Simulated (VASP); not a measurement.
# ZrMo2C3: results and run times by method

The system is a crystal of composition ZrMo2C3. A run at the r²SCAN level (6 atoms, 8×8×10 k mesh) finished in 19 min in VASP, with 1 MPI rank on an Intel Xeon (Emerald Rapids).

Cell: 6 atoms, space group C2/m, edges of 5.479, 5.479 and 3.177 Å, angles of 106.8°, 106.8° and 48.3°, 11.26 Å³ per atom. Single points with forces and stress, run with VASP 6.6.1. Settings: an 8×8×10 k mesh; no spin polarisation.
- PBE (plane waves to 600 eV with PAW (C, Mo_sv, Zr_sv)): 8.7 min with 1 MPI rank on an AMD EPYC (Zen 5); no gap, pressure 0.2 GPa, largest force 0.003 eV/Å
- r²SCAN (plane waves to 660 eV with PAW (C, Mo_sv, Zr_sv)): 19 min with 1 MPI rank on an Intel Xeon (Emerald Rapids); no gap, pressure −0.4 GPa, largest force 0.217 eV/Å

No ratio is drawn from the two times, since the runs differ in hardware and settings. The time of r²SCAN includes a first step with PBE, which took 5.0 min.

Each step of the r²SCAN run was launched with `mpirun -np 1 vasp_std > vasp.out`.

Times are wall-clock times, each measured once on a host shared with other jobs, which makes it rough. The results hold for the settings shown, and need not be converged.
